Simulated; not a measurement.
# LiPt3 at 3 levels of theory: results, times and hardware

LiPt3 has 4 atoms, and is taken here with a charge of −1 and with spin multiplicity 1. A run at the PBE0-D4/def2-TZVPD level (146 basis functions) finished in 3.0 s, on 4 threads of an Arm Neoverse V1, building on an earlier run.

Neighbour distances: Pt–Pt 2.54 Å, Li–Pt 2.49 Å. Single points, computed with an electronic-structure code. Settings: def2-TZVPD (146 functions); no search from other starts; core potential; started from an earlier run. Each one ran with 4 threads of an Arm Neoverse V1.
- PBE-D4: 2.0 s; energy −365.80037 hartree
- r²SCAN-D4: 5.0 s; energy −365.81083 hartree
- PBE0-D4: 3.0 s; energy −365.60201 hartree, HOMO–LUMO gap 1.31 eV

No ratio to PBE-D4 is drawn for r²SCAN-D4 or PBE0-D4, because of a start from an earlier run. The highest filled level lies above zero in at least one run, where the extra charge is then held only by the finite basis.

The PBE0-D4 run was launched with `dft run in.yaml --threads 4 --pin off --events-out ev --progress --plain --max-ram 3916MiB`.

Each time is the wall time of a single run on a shared host, where other jobs can slow it. The program was a development build of December 2026, and later builds may differ in speed. The results hold for the settings shown, and need not be converged.
